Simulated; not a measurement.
# Timings for Zn2Sn5N: PBE and r²SCAN

The system is a crystal of composition Zn2Sn5N. A run at the r²SCAN level (8 atoms, 8×8×4 k mesh) finished in 29 s, on 1 thread of an Intel Xeon 6975P-C (Granite Rapids). Every run below took under a minute.

Cell: 8 atoms, space group P4/mmm, edges of 3.881, 3.881 and 12.449 Å, angles of 90°, 23.43 Å³ per atom. Single points with forces and stress, run with an electronic-structure code. Settings: no spin polarisation. Each run used 1 thread of an Intel Xeon 6975P-C (Granite Rapids).
- PBE (plane waves to 420 eV with PAW; 6×6×2 mesh): 6.7 s; no gap, pressure 0.1 GPa, largest force 0.079 eV/Å
- r²SCAN (plane waves to 500 eV with PAW; 8×8×4 mesh): 29 s; no gap, pressure −1.9 GPa, largest force 0.119 eV/Å

No ratio is drawn from the two times, since the runs differ in settings.

The r²SCAN run was launched with `dft run input.yaml --threads 1 --pin off --max-ram 2560MiB --backend cpu --events-out ev --progress --plain --runs-dir out`.

Times are wall-clock times, each measured once on a host shared with other jobs, which makes it rough. The times of the program are those of a development build of December 2026. The results hold for the settings shown, and need not be converged.
